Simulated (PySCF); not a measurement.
# How long does B3LYP take for PuNO?

PuNO has 3 atoms, and is taken here with a charge of +2 and with spin multiplicity 2. A run at the B3LYP level (115 basis functions) finished in 12 s in PySCF, on 4 threads of an AMD EPYC 7571, building on an earlier run. Every run below took under a minute.

Neighbour distances: Pu–O 1.67 Å, Pu–N 1.75 Å. Single points with forces, run with PySCF 2.14.0. Settings: Pu Stuttgart RSC 1997 with ECP60, O def2-SVP, N def2-SVP (115 functions); unrestricted; density fitting; started from an earlier run. Hardware for each run: 4 threads of an AMD EPYC 7571.

| Method | Energy (hartree) | Wall time |
| --- | --- | --- |
| HF | −680.32242 | 6.7 s |
| B3LYP | −682.93122 | 12 s |
| ωB97X | −682.77578 | 16 s |

No ratio to HF is drawn for B3LYP or ωB97X, because of a start from an earlier run. ⟨S²⟩ of the unrestricted determinant reaches 2.94, against 0.75 for a pure spin state.

The B3LYP run was launched with `OMP_NUM_THREADS=4 python run.py`.

Each time is the wall time of a single run on a host shared with other jobs, which makes it rough. The results hold for the settings shown, and need not be converged.
